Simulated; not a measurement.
# Timings for GeNH3OF: HF and r²SCAN

GeNH3OF has 7 atoms, and is taken here with a charge of +1 and with spin multiplicity 3, which need not be its ground state. A run at the r²SCAN-D4/def2-SVP level (89 basis functions) finished in 2.5 s, on 2 threads of an Intel Xeon Platinum 8259CL (Cascade Lake). Every run below took under ten seconds.

Neighbour distances: Ge–F 1.81 Å, Ge–O 1.66 Å, N–H 1.01 Å. No bond of normal length joins GeOF and NH3, which come within 2.10 Å. Single points, run with an electronic-structure code. Settings: unrestricted. Each run used 2 threads of an Intel Xeon Platinum 8259CL (Cascade Lake).

| Method | Basis | Energy (hartree) | Wall time | Notes |
| --- | --- | --- | --- | --- |
| r²SCAN-D4 | def2-SVP (89 functions) | −2307.72782 | 2.5 s | no search from other starts |
| HF | STO-3G (36 functions) | −2278.82600 | 2.2 s |  |

No cost ratio is given, since the runs differ in settings.

The r²SCAN-D4/def2-SVP run was launched with `dft run input.yaml --threads 2 --pin off --max-ram 4350MiB --events-out events.jsonl --progress --plain --runs-dir runs`.

Each time is the wall time of a single run on a shared host, where other jobs can slow it. The times of the program are those of a development build of December 2026. Unless noted, its times include a search for a lower state from other starts. The results hold for the settings shown, and need not be converged.
